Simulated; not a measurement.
# The cost of calculations on C2H8O2SeSi

C2H8O2SeSi (SMILES C[Se]CO[SiH2]O) has 14 atoms, and is taken here as neutral and with spin multiplicity 1. A run at the CCSD(T)/def2-SVP level (146 basis functions) took 37 s, on 4 threads of an Arm Neoverse V1.

Neighbour distances include: C–Se 1.95 to 1.98 Å, Si–O 1.66 to 1.68 Å, C–O 1.39 Å, Si–H 1.48 to 1.49 Å. Single points, run with an electronic-structure code. Each run used 4 threads of an Arm Neoverse V1.
- MP2 (def2-TZVPP, 326 functions; 18 frozen orbitals): 9.9 s; energy −2920.31213 hartree, correlation energy −1.22689 hartree
- CCSD(T) (def2-SVP, 146 functions; 18 frozen orbitals): 37 s; energy −2919.46497 hartree, correlation energy −1.06998 hartree

No cost ratio is given, since the runs differ in settings.

Another geometry was used too. Neighbour distances include: C–Se 1.95 to 1.98 Å, Si–O 1.62 Å, C–O 1.36 Å, Si–H 1.46 Å. Single point, computed with an electronic-structure code. Settings: def2-SVP (146 functions); no search from other starts. r²SCAN-D4 took 2.2 s on 4 threads of an Arm Neoverse V1. Result: energy −2921.86101 hartree.

The CCSD(T)/def2-SVP run was launched with `dft run input.yaml --threads 4 --pin off --max-ram 7830MiB --events-out events.jsonl --progress --plain --runs-dir runs`.

Each time is the wall time of a single run on a shared host, where other jobs can slow it. The program was a development build of December 2026, and later builds may differ in speed. Unless noted, its times include a search for a lower state from other starts. The results hold for the settings shown, and need not be converged.
